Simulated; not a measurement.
# Timings for C2H7GeLi: r²SCAN and PBE0

C2H7GeLi (SMILES [Li][GeH]([CH3])[CH3]) has 11 atoms, and is taken here as neutral and with spin multiplicity 3, which need not be its ground state. A run at the PBE0/def2-TZVPD level (208 basis functions) finished in 26 s, on 2 threads of an Arm Neoverse V1. Every run below took under a minute.

Neighbour distances: Ge–C 1.99 Å, Li–Ge 2.48 Å, Ge–H 1.57 Å, C–H 1.10 Å. Single point, computed with an electronic-structure code. Settings: def2-TZVPD (208 functions); unrestricted. PBE0 took 26 s on 2 threads of an Arm Neoverse V1. Result: energy −2164.49925 hartree.

Another geometry was used too. Neighbour distances: Ge–C 2.01 Å, Li–Ge 2.41 Å, Ge–H 1.57 Å, C–H 1.09 Å. Single point, computed with an electronic-structure code. Settings: def2-SVP (104 functions); unrestricted; no search from other starts. r²SCAN-D4 took 4.8 s on 2 threads of an Arm Neoverse V1. Result: energy −2164.45005 hartree.

The PBE0/def2-TZVPD run was launched with `dft run input.yaml --threads 2 --pin off --max-ram 4350MiB --events-out events.jsonl --progress --plain --runs-dir runs`.

Each time is the wall time of a single run on a host shared with other jobs, which makes it rough. The program was a development build of December 2026, and later builds may differ in speed. Unless noted, its times include a search for a lower state from other starts. The results hold for the settings shown, and need not be converged.
